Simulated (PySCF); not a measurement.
# What TPSS and PBE0 cost for C2H6BF3Se

C2H6BF3Se (SMILES C[Se+](C)[B-](F)(F)F) has 13 atoms, and is taken here as neutral and with spin multiplicity 1. A TDDFT calculation at the PBE0/def2-SVPD level (218 basis functions) needed 89 s in PySCF, on 1 thread of an Intel Xeon at 2.5 GHz. Every run below took under five minutes.

Neighbour distances: C–Se 1.93 Å, B–Se 2.32 Å, B–F 1.35 to 1.36 Å, C–H 1.10 Å. TDDFT calculation with polarisability, run with PySCF 2.14.0 (with in-house routines). Settings: def2-SVPD (218 functions); density fitting; continuum solvent, chloroform. PBE0 (6 singlets) took 89 s on 1 thread of an Intel Xeon at 2.5 GHz. Result: lowest singlet excitation 6.01 eV, HOMO–LUMO gap 7.53 eV.

Another geometry was used too. Neighbour distances: C–Se 1.95 Å, B–Se 2.24 Å, B–F 1.35 to 1.36 Å, C–H 1.08 Å. Single point, computed with PySCF 2.14.0 (with in-house routines). Settings: cc-pVDZ (141 functions); density fitting; continuum solvent, chloroform. TPSS took 11 s on 1 thread of an Arm Neoverse V2. Result: energy −2805.90469 hartree, HOMO–LUMO gap 5.89 eV, dipole 5.64 D.

Each time is the wall time of a single run on a host shared with other jobs, which makes it rough. The results hold for the settings shown, and need not be converged.
